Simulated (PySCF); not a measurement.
# C3H7BFO2: results and run times by method

C3H7BFO2 (SMILES F[BH-]1OCCCO1) has 14 atoms, and is taken here with a charge of −1 and with spin multiplicity 1. An NMR calculation at the PBE0/pcSseg-1 level (154 basis functions) took 43 s in PySCF, on 1 thread of an Intel Xeon at 2.7 GHz. Every run below took under a minute.

Neighbour distances include: B–F 1.46 Å, C–O 1.39 Å, B–O 1.48 Å, C–C 1.53 Å. NMR calculation with field gradients and fields on a grid, computed with PySCF 2.14.0 (with in-house routines). Settings: pcSseg-1 (154 functions); density fitting. PBE0 took 43 s on 1 thread of an Intel Xeon at 2.7 GHz. Result: mean C shielding 128.9 ppm, mean H shielding 28.39 ppm, HOMO–LUMO gap 7.19 eV.

Another geometry was used too. Neighbour distances include: B–F 1.45 Å, C–O 1.38 Å, B–O 1.48 Å, C–C 1.53 Å. Single point, computed with PySCF 2.14.0 (with in-house routines). Settings: ma-def2-SVP (161 functions); density fitting. ωB97X-D3(BJ) took 7.8 s on 1 thread of an Arm Neoverse V1. Result: energy −393.68351 hartree, HOMO–LUMO gap 9.60 eV.

Each time is the wall time of a single run on a shared host, where other jobs can slow it. The results hold for the settings shown, and need not be converged.
